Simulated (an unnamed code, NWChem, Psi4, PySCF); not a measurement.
# Timings for KF: PBE, CCSD(T) and more

KF has 2 atoms, and is taken here with a charge of +1 and with spin multiplicity 2. A run at the CCSD(T)/def2-TZVPP level (64 basis functions) needed 7.8 s in the unnamed code, on 1 thread of an Arm Neoverse V1.

Neighbour distances: K–F 2.19 Å. Single points, run with the unnamed code. Settings: unrestricted. Hardware for each run: 1 thread of an Arm Neoverse V1.

| Method | Basis | Energy (hartree) | Correlation energy (hartree) | Wall time | Notes |
| --- | --- | --- | --- | --- | --- |
| BLYP | def2-TZVPP (64 functions) | −699.48993 | – | 22 s |  |
| PBE | def2-TZVPP (64 functions) | −699.18228 | – | 24 s |  |
| r²SCAN | def2-TZVPP (64 functions) | −699.42751 | – | 79 s |  |
| HF | def2-TZVPP (64 functions) | −698.39665 | – | 2.5 s |  |
| B3LYP | def2-TZVPP (64 functions) | −699.51435 | – | 30 s |  |
| PBE0 | def2-TZVPP (64 functions) | −699.23846 | – | 13 s |  |
| ωB97M-V | def2-TZVPP (64 functions) | −699.45409 | – | 2.3 min |  |
| PBE-QIDH | def2-TZVPP (64 functions) | −699.13145 | – | 31 s | 6 frozen orbitals |
| MP2 | def2-TZVPP (64 functions) | −698.74748 | −0.35083 | 3.9 s | 6 frozen orbitals |
| RPA@PBE | def2-TZVPP (64 functions) | −698.95117 | −0.57026 | 30 s | 6 frozen orbitals |
| CCSD(T) | def2-TZVPP (64 functions) | −698.77609 | −0.37944 | 7.8 s | 6 frozen orbitals |
| CCSDT | STO-3G (18 functions) | −691.01876 | −0.01478 | 1.9 s | 6 frozen orbitals |
| CCSDT(Q) | STO-3G (18 functions) | −691.01874 | −0.01476 | 4.5 s | 6 frozen orbitals |
| full CI | STO-3G (18 functions) | −691.01873 | – | 1.7 s | 6 frozen orbitals |

No ratio to PBE/def2-TZVPP is drawn for the higher levels, because of different settings or searches for a lower state. MP2/def2-TZVPP gives 92 % of the correlation energy of CCSD(T)/def2-TZVPP.

The geometry is the same as above. Single points, computed with Psi4 1.11. Settings: def2-TZVPP (64 functions); unrestricted.

| Method | Energy (hartree) | Correlation energy (hartree) | Hardware | Notes |
| --- | --- | --- | --- | --- |
| PBE | −699.18228 | – | 1 thread, Intel Xeon 6975P-C (Granite Rapids) |  |
| M06-L | −699.48650 | – | 1 thread, Intel Xeon 6975P-C (Granite Rapids) |  |
| HF | −698.39635 | – | 1 thread, Intel Xeon 6975P-C (Granite Rapids) |  |
| B3LYP | −699.51435 | – | 1 thread, Intel Xeon 6975P-C (Granite Rapids) |  |
| B2PLYP | −699.30299 | – | 1 thread, Intel Xeon 6975P-C (Granite Rapids) | 6 frozen orbitals; density fitting for correlation |
| MP2 | −698.74808 | −0.35174 | 1 thread, Intel Xeon 6975P-C (Granite Rapids) | 6 frozen orbitals |
| MP3 | −698.77070 | −0.37435 | 1 thread, Intel Xeon Platinum 8259CL (Cascade Lake) | 6 frozen orbitals |
| CCSD(T) | −698.77688 | −0.38054 | 1 thread, Intel Xeon 6975P-C (Granite Rapids) | 6 frozen orbitals |

MP2 gives 92 % of the correlation energy of CCSD(T).

The geometry is the same as above. Single points, run with NWChem 7.3.0. Settings: def2-TZVPP (64 functions); unrestricted.

| Method | Energy (hartree) | Correlation energy (hartree) | Hardware | Notes |
| --- | --- | --- | --- | --- |
| PBE | −699.18228 | – | 1 thread, Intel Xeon Platinum 8488C (Sapphire Rapids) |  |
| r²SCAN | −699.42752 | – | 1 thread, Intel Xeon Platinum 8488C (Sapphire Rapids) |  |
| HF | −698.39635 | – | 1 thread, Intel Xeon Platinum 8559C (Emerald Rapids) |  |
| PBE0 | −699.23846 | – | 1 thread, Intel Xeon Platinum 8488C (Sapphire Rapids) |  |
| B2PLYP | −699.30299 | – | 1 thread, Intel Xeon Platinum 8488C (Sapphire Rapids) | 6 frozen orbitals |
| MP2 | −698.74808 | −0.35174 | 1 thread, Intel Xeon Platinum 8559C (Emerald Rapids) | 6 frozen orbitals |
| MP3 | −698.77070 | −0.37435 | 1 thread, Intel Xeon Platinum 8488C (Sapphire Rapids) | 6 frozen orbitals |
| CCSD(T) | −698.77688 | −0.38054 | 1 thread, Intel Xeon Platinum 8488C (Sapphire Rapids) | 6 frozen orbitals |

MP2 gives 92 % of the correlation energy of CCSD(T).

The geometry is the same as above. Single points, run with PySCF 2.14.0. Settings: def2-TZVPP (64 functions); unrestricted. Each run used 1 thread of an Arm Neoverse V2.

| Method | Energy (hartree) | Correlation energy (hartree) | Notes |
| --- | --- | --- | --- |
| PBE | −699.18227 | – |  |
| r²SCAN | −699.42751 | – |  |
| PBE0 | −699.23845 | – |  |
| B2PLYP | −699.30298 | – | 6 frozen orbitals |
| CCSD(T) | −698.77688 | −0.38054 | 6 frozen orbitals |

The CCSD(T)/def2-TZVPP (unnamed code) run was launched with `dft run in.yaml --threads 1 --pin off --max-ram 3480MiB --events-out events.jsonl --progress --plain --runs-dir runs`.

Each time is the wall time of a single run on a shared host, where other jobs can slow it. The unnamed code was a development build of December 2026, and later builds may differ in speed. Unless noted, its times include a search for a lower state from other starts. Results belong to these settings; their convergence is not shown here.
